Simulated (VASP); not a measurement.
# Sn2Ge3 at 2 levels of theory: results, times and hardware

The system is a crystal of composition Sn2Ge3. A run at the r²SCAN level (10 atoms, 8×8×8 k mesh) needed 2.5 h in VASP, with 1 MPI rank on an Intel Xeon.

Cell: 10 atoms, space group I4_1/amd, edges of 8.557 Å, angles of 142.7°, 142.7° and 53.8°, 22.91 Å³ per atom. Single points with forces and stress, run with VASP 6.6.1. Settings: an 8×8×8 k mesh; no spin polarisation.
- PBE (plane waves to 500 eV with PAW (Ge_d, Sn_d); also fields on a grid): 28 min with 1 MPI rank on an AMD EPYC (Zen 5); no gap, pressure 0.0 GPa, largest force 0.000 eV/Å
- r²SCAN (plane waves to 550 eV with PAW (Ge_d, Sn_d)): 2.5 h with 1 MPI rank on an Intel Xeon; no gap, pressure −2.0 GPa, largest force 0.020 eV/Å

No cost ratio is given, since the runs differ in hardware and settings. The time of r²SCAN includes a first step with PBE, which took 41 min.

Each step of the r²SCAN run was launched with `mpirun -np 1 vasp_std > vasp.out`.

Times are wall-clock times, each measured once on a shared host, where other jobs can slow it. The results hold for the settings shown, and need not be converged.
